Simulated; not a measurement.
# How long does CCSDT(Q) take for C2HGa?

C2HGa has 4 atoms, and is taken here with a charge of +1 and with spin multiplicity 2. A run at the CCSDT(Q)/cc-pVDZ level (60 basis functions) finished in 59 s, on 1 thread of an Intel Xeon 6975P-C (Granite Rapids). Every run below took under a minute.

Neighbour distances: Ga–C 1.93 Å, C–C 1.23 Å, Ga–H 1.59 Å. Single points, computed with an electronic-structure code. Settings: cc-pVDZ (60 functions). Each one ran with 1 thread of an Intel Xeon 6975P-C (Granite Rapids).

| Method | Energy (hartree) | Correlation energy (hartree) | Wall time | Notes |
| --- | --- | --- | --- | --- |
| PBE | −2000.71645 | – | 3.8 s | unrestricted |
| r²SCAN | −2001.04610 | – | 3.5 s | unrestricted |
| HF | −1999.07137 | – | 3.9 s | unrestricted |
| B3LYP | −2001.15431 | – | 2.3 s | unrestricted |
| PBE0 | −2000.75347 | – | 2.1 s | unrestricted |
| ωB97M-V | −2000.97071 | – | 7.0 s | unrestricted |
| B2PLYP | −2000.61238 | – | 6.5 s | 16 frozen orbitals; unrestricted |
| MP2 | −1999.29311 | −0.22174 | 4.9 s | 16 frozen orbitals; unrestricted |
| RPA@PBE | −1999.47119 | −0.46033 | 5.5 s | 16 frozen orbitals; unrestricted |
| MRCISD+Q(9,9) | −1999.35952 | – | 16 s | frozen core; restricted open-shell |
| CCSD(T) | −1999.35693 | −0.28555 | 21 s | 16 frozen orbitals; unrestricted |
| CCSDT(Q) | −1999.36209 | −0.29071 | 59 s | 16 frozen orbitals; unrestricted |

No ratio to PBE is drawn for the higher levels, because of different settings or searches for a lower state. ⟨S²⟩ of the unrestricted determinant reaches 1.38, against 0.75 for a pure spin state. CCSDT(Q) lies 5.16 millihartree below CCSD(T). The T1 diagnostic reaches 0.090, so coupled cluster is less dependable here than usual.

The CCSDT(Q) run was launched with `dft run in.yaml --threads 1 --pin off --events-out ev --progress --plain --max-ram 2393MiB`.

Times are wall-clock times, each measured once on a host shared with other jobs, which makes it rough. The times of the program are those of a development build of December 2026. Unless noted, its times include a search for a lower state from other starts. The results hold for the settings shown, and need not be converged.
